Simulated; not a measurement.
# CdO2: results and run times by method

The system is a crystal of composition CdO2. A run at the r²SCAN level (6 atoms, 8×6×8 k mesh) took 10 s, on 1 thread of an AMD EPYC 9R45 (Zen 5).

Cell: 6 atoms, space group Pnnm, edges of 4.151, 5.389 and 3.552 Å, angles of 90°, 13.24 Å³ per atom. Single points with forces and stress, computed with an electronic-structure code. Settings: an 8×6×8 k mesh; no spin polarisation. Each one ran with 1 thread of an AMD EPYC 9R45 (Zen 5).

| Method | Basis | Gap (eV) | Pressure (GPa) | Largest force (eV/Å) | Wall time | Notes |
| --- | --- | --- | --- | --- | --- | --- |
| PBE | PAW, 420 eV | 0.84 | 0.0 | 0.002 | 49 s | also bands on a path, DOS, Bader charges, populations and fields on a grid |
| r²SCAN | PAW, 500 eV | 1.31 | −4.9 | 0.062 | 10 s |  |

No ratio is drawn from the two times, since the runs differ in settings.

Starting cell: 6 atoms, edges of 4.806, 4.846 and 3.338 Å, angles of 90°, 12.96 Å³ per atom. Relaxation of cell and atoms, run with an electronic-structure code. Further output: fields on a grid. Settings: plane waves to 500 eV with PAW; a 6×6×8 k mesh; no spin polarisation. r²SCAN+rVV10 took 51 s on 2 threads of an AMD EPYC 7R13 (Zen 3). Result: relaxed volume 12.87 Å³/atom, no gap.

The r²SCAN run was launched with `dft run input.yaml --threads 1 --pin off --max-ram 2560MiB --backend cpu --events-out ev --progress --plain --runs-dir out`.

Each time is the wall time of a single run on a host shared with other jobs, which makes it rough. The times of the program are those of a development build of December 2026. Gaps are read on the k mesh, which can miss the band edges. Results belong to these settings; their convergence is not shown here.
